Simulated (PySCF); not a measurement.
# Timings for C3H2F2N2OS: BHandHLYP and PBE0

C3H2F2N2OS (SMILES FC(F)Oc1ncns1) has 11 atoms, and is taken here as neutral and with spin multiplicity 1. A TDDFT calculation at the PBE0/def2-SVPD level (212 basis functions) needed 31 s in PySCF, on 1 thread of an Arm Neoverse V2. Every run below took under a minute.

Neighbour distances include: N–S 1.63 Å, C–S 1.76 Å, C–F 1.33 to 1.35 Å, C–O 1.34 to 1.36 Å. NMR calculation, run with PySCF 2.14.0 (with in-house routines). Settings: pcSseg-1 (170 functions); density fitting. BHandHLYP took 14 s on 1 thread of an Arm Neoverse V2. Result: mean C shielding 24.6 ppm, mean H shielding 24.40 ppm, HOMO–LUMO gap 8.78 eV.

Another geometry was used too. Neighbour distances include: N–S 1.63 Å, C–S 1.74 Å, C–F 1.34 Å, C–O 1.34 to 1.37 Å. TDDFT calculation with polarisability and fields on a grid, computed with PySCF 2.14.0 (with in-house routines). Settings: def2-SVPD (212 functions); density fitting. PBE0 (6 singlets and 2 triplets) took 31 s on 1 thread of an Arm Neoverse V2. Result: lowest singlet excitation 5.62 eV, HOMO–LUMO gap 6.60 eV.

Each time is the wall time of a single run on a host shared with other jobs, which makes it rough. Results belong to these settings; their convergence is not shown here.
